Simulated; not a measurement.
# Al2Cl3: results and run times by method

Al2Cl3 has 5 atoms, and is taken here as neutral and with spin multiplicity 2. A run at the CCSD(T)/def2-TZVPP level (210 basis functions) needed 5.6 min, on 4 threads of an AMD EPYC 7B13 (Zen 3), building on an earlier run.

Neighbour distances: Al–Cl 2.12 to 2.13 Å, Al–Al 2.61 Å. Single points, run with an electronic-structure code. Settings: unrestricted; no search from other starts. Hardware for each run: 4 threads of an AMD EPYC 7B13 (Zen 3).

| Method | Basis | Energy (hartree) | Correlation energy (hartree) | Dipole (D) | Wall time | Notes |
| --- | --- | --- | --- | --- | --- | --- |
| PBE-D4 | def2-TZVP (185 functions) | −1864.87578 | – | 1.51 | 2.2 s | started from an earlier run; also forces |
| revPBE-D4 | def2-TZVP (185 functions) | −1865.35662 | – | – | 2.1 s | started from an earlier run |
| r²SCAN-D4 | def2-TZVP (185 functions) | −1865.56302 | – | – | 4.9 s | started from an earlier run |
| HF | STO-3G (45 functions) | −1842.00979 | – | – | 0.20 s |  |
| B3LYP-D4 | def2-TZVP (185 functions) | −1865.79733 | – | – | 3.5 s | started from an earlier run |
| PBE0-D4 | def2-TZVP (185 functions) | −1865.02901 | – | – | 3.7 s | started from an earlier run |
| ωB97M-V | def2-TZVP (185 functions) | −1865.60507 | – | – | 9.5 s | started from an earlier run |
| MP2 | def2-TZVP (185 functions) | −1863.25609 | −0.65985 | – | 2.7 s | 25 frozen orbitals; started from an earlier run |
| CCSD(T) | def2-TZVPP (210 functions) | −1863.36051 | −0.76382 | – | 5.6 min | 25 frozen orbitals; started from an earlier run |

No ratio to PBE-D4/def2-TZVP is drawn for the higher levels, since the runs differ in settings.

The CCSD(T)/def2-TZVPP run was launched with `dft run in.yaml --threads 4 --pin off --events-out ev --progress --plain --max-ram 4787MiB`.

Times are wall-clock times, each measured once on a shared host, where other jobs can slow it. The times of the program are those of a development build of December 2026. Results belong to these settings; their convergence is not shown here.
